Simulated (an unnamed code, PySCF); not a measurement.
# The cost of calculations on C5H6F3N

C5H6F3N (SMILES C=CC1NC1C(F)(F)F) has 15 atoms, and is taken here as neutral and with spin multiplicity 1. A run at the r²SCAN-D4/def2-SVP level (156 basis functions) needed 2.2 s in the unnamed code, on 4 threads of an Arm Neoverse V2.

Neighbour distances include: C–F 1.34 Å, C–N 1.44 to 1.45 Å, C–C 1.32 to 1.51 Å, N–H 1.01 Å. Single points, run with the unnamed code. Each one ran with 4 threads of an Arm Neoverse V2.
- r²SCAN-D4 (def2-SVP, 156 functions; no search from other starts): 2.2 s; energy −547.69192 hartree
- HF (STO-3G, 51 functions): 0.20 s; energy −538.29546 hartree

No cost ratio is given, since the runs differ in settings.

Neighbour distances include: C–F 1.34 Å, C–N 1.44 to 1.45 Å, C–C 1.32 to 1.51 Å, N–H 1.01 Å. NMR calculation, run with PySCF 2.14.0 (with in-house routines). Settings: pcSseg-1 (183 functions); density fitting; revPBE on 1 thread of an Arm Neoverse V1. Result: mean C shielding 86.1 ppm, mean H shielding 27.95 ppm, HOMO–LUMO gap 5.09 eV.

The r²SCAN-D4/def2-SVP run was launched with `dft run input.yaml --threads 4 --pin off --max-ram 7830MiB --events-out events.jsonl --progress --plain --runs-dir runs`.

Times are wall-clock times, each measured once on a host shared with other jobs, which makes it rough. The unnamed code was a development build of December 2026, and later builds may differ in speed. Unless noted, its times include a search for a lower state from other starts. Results belong to these settings; their convergence is not shown here.
